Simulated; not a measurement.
# How long does MP2 take for CH2O2Si?

CH2O2Si (SMILES O=[Si]=CO) has 6 atoms, and is taken here as neutral and with spin multiplicity 1. A geometry optimisation at the MP2/def2-TZVP level (142 basis functions) finished in 55 s, on 1 thread of an Intel Xeon Platinum 8488C (Sapphire Rapids). Every run below took under five minutes.

Neighbour distances at the start include: Si–O 1.56 Å, Si–C 1.91 Å, C–O 1.34 Å, O–H 0.98 Å. Geometry optimisations, run with an electronic-structure code. Settings: def2-TZVP (142 functions).

| Method | Energy (hartree) | Correlation energy (hartree) | Dipole (D) | Wall time | Hardware |
| --- | --- | --- | --- | --- | --- |
| PBE0-D4 | −478.92945 | – | 4.04 | 76 s | 1 thread, Arm Neoverse N1 |
| MP2 | −478.41486 | −0.74453 | – | 55 s | 1 thread, Intel Xeon Platinum 8488C (Sapphire Rapids) |

No cost ratio is given, since the runs differ in hardware.

The MP2 run was launched with `dft run input.yaml --threads 1 --pin off --max-ram 2560MiB --backend cpu --events-out ev --progress --plain --runs-dir out`.

Times are wall-clock times, each measured once on a host shared with other jobs, which makes it rough. The program was a development build of December 2026, and later builds may differ in speed. Unless noted, its times include a search for a lower state from other starts. Results belong to these settings; their convergence is not shown here.
